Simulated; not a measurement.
# Pt4Cu2: results and run times by method

Pt4Cu2 has 6 atoms, and is taken here with a charge of −1 and with spin multiplicity 2. A run at the RPA@PBE/def2-TZVPD level (268 basis functions) finished in 53 s, on 4 threads of an Intel Xeon Platinum 8375C (Ice Lake), building on an earlier run. Every run below took under five minutes.

Neighbour distances: Pt–Pt 2.50 to 2.58 Å, Pt–Cu 2.46 to 2.70 Å. Single points, computed with an electronic-structure code. Settings: def2-TZVPD (268 functions); unrestricted; no search from other starts; core potential; started from an earlier run. Hardware for each run: 4 threads of an Intel Xeon Platinum 8375C (Ice Lake).

| Method | Energy (hartree) | Correlation energy (hartree) | Wall time | Notes |
| --- | --- | --- | --- | --- |
| PBE-D4 | −3758.39722 | – | 51 s | also forces |
| r²SCAN-D4 | −3758.84180 | – | 2.5 min |  |
| HF | −3751.59723 | – | 2.7 min |  |
| LC-ωPBE | −3758.14832 | – | 86 s |  |
| PBE0-D4 | −3758.09784 | – | 1.9 min |  |
| MP2 | −3754.32887 | −2.73163 | 2.5 min | 18 frozen orbitals |
| RPA@PBE | −3754.84582 | −3.56590 | 53 s | 18 frozen orbitals |

No ratio to PBE-D4 is drawn for the higher levels, since the runs differ in settings. ⟨S²⟩ of the unrestricted determinant reaches 2.09, against 0.75 for a pure spin state.

The RPA@PBE run was launched with `dft run in.yaml --threads 4 --pin off --events-out ev --progress --plain --max-ram 4787MiB`.

Each time is the wall time of a single run on a host shared with other jobs, which makes it rough. The times of the program are those of a development build of December 2026. The results hold for the settings shown, and need not be converged.
